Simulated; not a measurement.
How long does r²SCAN take for GeSiH2O?

GeSiH2O has 5 atoms, and is taken here with a charge of −1 and with spin multiplicity 2. A run at the r²SCAN-D4/def2-SVPD level (101 basis functions) finished in 4.8 s, on 2 threads of an Arm Neoverse V2.

Neighbour distances: Ge–Si 2.39 Å, Ge–O 1.92 Å, Si–O 1.66 Å, Si–H 1.53 Å. No bond of normal length joins GeSiHO and H, which come within 2.05 Å. Single points, run with an electronic-structure code. Settings: unrestricted. Each run used 2 threads of an Arm Neoverse V2.

Method     Basis                      Energy (hartree)  Wall time  Notes
r²SCAN-D4  def2-SVPD (101 functions)  −2442.45052       4.8 s      no search from other starts
HF         STO-3G (34 functions)      −2412.06695       0.48 s

No cost ratio is given, since the runs differ in settings. The highest filled level lies above zero in at least one run, where the extra charge is then held only by the finite basis.

The r²SCAN-D4/def2-SVPD run was launched with:
    dft run input.yaml --threads 2 --pin off --max-ram 4350MiB --events-out events.jsonl --progress --plain --runs-dir runs

Times are wall-clock times, each measured once on a shared host, where other jobs can slow it. The program was a development build of December 2026, and later builds may differ in speed. Unless noted, its times include a search for a lower state from other starts. Results belong to these settings; their convergence is not shown here.
